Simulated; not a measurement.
# BSi2H5OF: results and run times by method

BSi2H5OF (SMILES FB[SiH]O[SiH3]) has 10 atoms, and is taken here as neutral and with spin multiplicity 2. A run at the r²SCAN-D4/def2-SVP level (103 basis functions) took 3.9 s, on 2 threads of an Arm Neoverse V2. Every run below took under ten seconds.

Neighbour distances include: Si–O 1.62 to 1.63 Å, B–Si 1.88 Å, B–F 1.36 Å, Si–H 1.46 Å. Single points, run with an electronic-structure code. Settings: unrestricted. Each run used 2 threads of an Arm Neoverse V2.

| Method | Basis | Energy (hartree) | Wall time | Notes |
| --- | --- | --- | --- | --- |
| r²SCAN-D4 | def2-SVP (103 functions) | −781.47058 | 3.9 s | no search from other starts |
| HF | STO-3G (38 functions) | −770.37538 | 0.20 s |  |

No cost ratio is given, since the runs differ in settings.

The r²SCAN-D4/def2-SVP run was launched with `dft run input.yaml --threads 2 --pin off --max-ram 4350MiB --events-out events.jsonl --progress --plain --runs-dir runs`.

Each time is the wall time of a single run on a shared host, where other jobs can slow it. The program was a development build of December 2026, and later builds may differ in speed. Unless noted, its times include a search for a lower state from other starts. The results hold for the settings shown, and need not be converged.
